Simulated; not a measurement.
What PBEsol and HSE06 cost for C63Sb

The system is a supercell of composition C63Sb. A run at the HSE06 level (64 atoms, 1×1×1 shifted k mesh) needed 1.9 min, on 7 threads of an Arm Neoverse V2.

Starting cell: 64 atoms, edges of 7.108 Å, angles of 90°, 5.61 Å³ per atom. Relaxation of the atoms, run with an electronic-structure code. Further output: populations. Settings: plane waves to 420 eV with PAW; a 1×1×1 shifted k mesh; spin-polarised; symmetry off. PBEsol took 45 s on 7 threads of an Arm Neoverse V2. Result: gap 0.21 eV, net moment 1.00 μB.

Cell: 64 atoms, edges of 7.108 Å, angles of 90°, 5.61 Å³ per atom. Its atoms' positions may differ from those above. Single point with forces, populations and analysis of states, run with an electronic-structure code. Settings: plane waves to 420 eV with PAW; a 1×1×1 shifted k mesh; spin-polarised; symmetry off. HSE06 took 1.9 min on 7 threads of an Arm Neoverse V2. Result: largest force 0.348 eV/Å.

At one k point in this cell, the results of HSE06 may be off.

Each time is the wall time of a single run on a shared host, where other jobs can slow it. The program was a development build of December 2026, and later builds may differ in speed. With spin, its times can include a search for a lower state. Gaps lie between the cell's highest filled and lowest empty level on the k mesh. The 1×1×1 mesh is coarse, and a denser one would cost more. Results belong to these settings; their convergence is not shown here.
